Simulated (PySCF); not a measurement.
# C4H8F3NSi: results and run times by method

C4H8F3NSi (SMILES FC(F)(F)[SiH]1CCCN1) has 17 atoms, and is taken here as neutral and with spin multiplicity 1. An NMR calculation at the PBE0/pcSseg-1 level (200 basis functions) needed 58 s in PySCF, on 1 thread of an Arm Neoverse N1.

Neighbour distances include: Si–N 1.70 Å, Si–C 1.89 to 1.94 Å, C–F 1.35 Å, C–N 1.45 Å. NMR calculations, computed with PySCF 2.14.0 (with in-house routines). Settings: pcSseg-1 (200 functions); density fitting.

| Method | Mean C shielding (ppm) | Mean H shielding (ppm) | HOMO–LUMO gap (eV) | Wall time | Hardware | Notes |
| --- | --- | --- | --- | --- | --- | --- |
| HCTH407 | 125.9 | 29.30 | 5.39 | 49 s | 1 thread, Arm Neoverse V1 | also field gradients |
| PBE0 | 131.0 | 29.41 | 7.59 | 58 s | 1 thread, Arm Neoverse N1 |  |

No cost ratio is given, since the runs differ in hardware and settings.

Times are wall-clock times, each measured once on a shared host, where other jobs can slow it. The results hold for the settings shown, and need not be converged.
